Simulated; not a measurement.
# What PBE and r²SCAN cost for Ca2In

The system is a crystal of composition Ca2In. A run at the r²SCAN level (3 atoms, 12×12×12 k mesh) took 59 s, on 1 thread of an Intel Xeon Platinum 8259CL (Cascade Lake). Every run below took under five minutes.

Cell: 3 atoms, space group R-3m, edges of 5.272 Å, angles of 63.9°, 37.54 Å³ per atom. Single points with forces and stress, run with an electronic-structure code. Settings: a 12×12×12 k mesh; no spin polarisation. Each run used 1 thread of an Intel Xeon Platinum 8259CL (Cascade Lake).

| Method | Basis | Gap (eV) | Pressure (GPa) | Largest force (eV/Å) | Wall time | Notes |
| --- | --- | --- | --- | --- | --- | --- |
| PBE | PAW, 420 eV | none | 0.0 | 0.000 | 1.7 min | also bands on a path, DOS, Bader charges, populations and fields on a grid |
| r²SCAN | PAW, 500 eV | none | −0.3 | 0.005 | 59 s |  |

No cost ratio is given, since the runs differ in settings.

The r²SCAN run was launched with `dft run input.yaml --threads 1 --pin off --max-ram 2560MiB --backend cpu --events-out ev --progress --plain --runs-dir out`.

Times are wall-clock times, each measured once on a host shared with other jobs, which makes it rough. The times of the program are those of a development build of December 2026. The results hold for the settings shown, and need not be converged.
